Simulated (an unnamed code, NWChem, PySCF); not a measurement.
# The cost of calculations on C3H2FN

C3H2FN (SMILES C=C(F)C#N) has 7 atoms, and is taken here as neutral and with spin multiplicity 1. A run at the CCSD(T)/pcseg-1 level (80 basis functions) finished in 65 s in NWChem, on 1 thread of an Intel Xeon 6975P-C (Granite Rapids).

Neighbour distances: C–F 1.35 Å, C–N 1.14 Å, C–C 1.33 to 1.42 Å, C–H 1.07 to 1.08 Å. Single points, run with NWChem 7.3.0. Each run used 1 thread of an Intel Xeon 6975P-C (Granite Rapids).

| Method | Basis | Energy (hartree) | Correlation energy (hartree) | HOMO–LUMO gap (eV) | Dipole (D) | Wall time | Notes |
| --- | --- | --- | --- | --- | --- | --- | --- |
| HF | 3-21G (49 functions) | −267.13118 | – | 13.43 | 3.39 | 1.8 s | also forces |
| B3LYP | 6-31G* (79 functions) | −270.05544 | – | – | 3.17 | 21 s | Cartesian functions; also forces |
| CCSD(T) | pcseg-1 (80 functions) | −269.29643 | −0.76571 | – | – | 65 s | 5 frozen orbitals |

No ratio to HF/3-21G is drawn for B3LYP/6-31G* or CCSD(T)/pcseg-1, since the runs differ in settings.

Neighbour distances: C–F 1.35 Å, C–N 1.14 Å, C–C 1.33 to 1.42 Å, C–H 1.07 to 1.08 Å. NMR calculations, computed with PySCF 2.14.0 (with in-house routines). Settings: density fitting. Each one ran with 1 thread of an Arm Neoverse V2.

| Method | Basis | Mean C shielding (ppm) | Mean H shielding (ppm) | HOMO–LUMO gap (eV) | Notes |
| --- | --- | --- | --- | --- | --- |
| BP86 | aug-pcSseg-1 (148 functions) | 52.6 | 25.57 | 4.53 | continuum solvent, chloroform |
| PBE0 | pcseg-1 (80 functions) | 67.6 | 25.36 | 6.72 | continuum solvent, acetone |

Another geometry was used too. Neighbour distances: C–F 1.34 Å, C–N 1.17 Å, C–C 1.35 to 1.44 Å, C–H 1.10 Å. Single points, run with the unnamed code. Each run used 2 threads of an Arm Neoverse V2.

| Method | Basis | Energy (hartree) | Correlation energy (hartree) | Notes |
| --- | --- | --- | --- | --- |
| MP2 | def2-TZVPP (183 functions) | −269.61173 | −0.90012 | 5 frozen orbitals |
| CCSD(T) | def2-SVP (80 functions) | −269.16516 | −0.77409 | 5 frozen orbitals |

The CCSD(T)/pcseg-1 run was launched with `nwchem a.nw > a.out`.

Times are wall-clock times, each measured once on a host shared with other jobs, which makes it rough. The unnamed code was a development build of December 2026. The results hold for the settings shown, and need not be converged.
